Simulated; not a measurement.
# What ωB97X and B3LYP cost for C2H6F2Si

C2H6F2Si (SMILES CC(F)(F)[SiH3]) has 11 atoms, and is taken here as neutral and with spin multiplicity 3, which need not be its ground state. A run at the B3LYP/cc-pVDZ level (104 basis functions) needed 14 s, on 4 threads of an Arm Neoverse V1. Every run below took under a minute.

Neighbour distances include: Si–C 1.82 Å, C–F 1.32 to 1.40 Å, C–C 1.40 Å, Si–H 1.32 to 1.72 Å. The geometry need not be a minimum. Single point, computed with an electronic-structure code. Settings: def2-TZVPP (250 functions); unrestricted; density fitting. ωB97X took 22 s on 4 threads of an Arm Neoverse V1. Result: energy −568.72295 hartree.

Another geometry was used too. Neighbour distances include: Si–C 1.56 Å, C–F 1.07 to 1.40 Å, C–C 1.69 Å, Si–H 1.51 to 1.76 Å. The geometry need not be a minimum. Single point with forces, run with an electronic-structure code. Settings: cc-pVDZ (104 functions); unrestricted. B3LYP took 14 s on 4 threads of an Arm Neoverse V1. Result: energy −568.49114 hartree, dipole 3.32 D.

The B3LYP/cc-pVDZ run was launched with `dft run in.yaml --threads 4 --pin off --events-out ev --progress --plain --max-ram 10444MiB`.

Times are wall-clock times, each measured once on a host shared with other jobs, which makes it rough. The times of the program are those of a development build of December 2026. Unless noted, its times include a search for a lower state from other starts. The results hold for the settings shown, and need not be converged.
